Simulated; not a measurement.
# The cost of calculations on NbBr4

The system is a crystal of composition NbBr4. A relaxation of cell and atoms at the r²SCAN level (10 atoms, 6×6×4 k mesh) finished in 3.0 min, on 4 threads of an Intel Xeon at 2.7 GHz. Every run below took under five minutes.

Starting cell: 10 atoms, space group C2/m, edges of 7.364, 7.364 and 8.879 Å, angles of 124.9°, 124.9° and 58.7°, 31.02 Å³ per atom. Relaxations of cell and atoms, computed with an electronic-structure code. Settings: a 6×6×4 k mesh; no spin polarisation.
- PBE (plane waves to 420 eV with PAW): 78 s on 4 threads of an Intel Xeon Platinum 8488C (Sapphire Rapids); relaxed volume 36.33 Å³/atom, gap 0.94 eV
- r²SCAN (plane waves to 500 eV with PAW): 3.0 min on 4 threads of an Intel Xeon at 2.7 GHz; relaxed volume 30.94 Å³/atom, gap 1.11 eV

No cost ratio is given, since the runs differ in hardware and settings.

The r²SCAN run was launched with `dft run input.yaml --threads 4 --pin off --max-ram 8192MiB --backend cpu --events-out ev --progress --plain --runs-dir out`.

Each time is the wall time of a single run on a host shared with other jobs, which makes it rough. The times of the program are those of a development build of December 2026. Gaps are read on the k mesh, which can miss the band edges. Results belong to these settings; their convergence is not shown here.
